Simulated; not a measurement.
# How long does HSE06 take for Cd7ZnTe8?

The system is a periodic cell of composition Cd7ZnTe8. A run at the HSE06 level (64 atoms, 1×1×1 shifted k mesh) finished in 2.0 min, on one NVIDIA H100 GPU and 4 threads of an AMD EPYC 7R13 (Zen 3).

Cell: 64 atoms, edges of 12.871 Å, angles of 90°, 33.32 Å³ per atom. Single point with forces, populations and analysis of states, run with an electronic-structure code. Settings: plane waves to 420 eV with PAW; a 1×1×1 shifted k mesh; no spin polarisation; symmetry off. HSE06 took 2.0 min on one NVIDIA H100 GPU and 4 threads of an AMD EPYC 7R13 (Zen 3). Result: gap 2.64 eV, largest force 0.049 eV/Å.

Starting cell: 64 atoms, space group P1, edges of 12.877 Å, angles of 90°, 33.36 Å³ per atom. Relaxation of the atoms and part of the cell, computed with an electronic-structure code. Further output: populations and fields on a grid. Settings: plane waves to 420 eV with PAW; a 1×1×1 shifted k mesh; no spin polarisation; symmetry off. PBEsol took 12 s on one NVIDIA H100 GPU and 4 threads of an AMD EPYC 7R13 (Zen 3). Result: relaxed volume 33.32 Å³/atom, gap 1.72 eV.

The HSE06 run was launched with `dft run in.yaml --threads 4 --pin off --max-ram 42750MiB --runs-dir r --events-out ev --progress --plain --backend cuda --devices 0, --max-vram 37GiB`.

Times are wall-clock times, each measured once on a shared host, where other jobs can slow it. Other jobs may have used the GPU too. The program was a development build of December 2026, and later builds may differ in speed. Gaps are read on the k mesh, which can miss the band edges. Results belong to these settings; their convergence is not shown here.
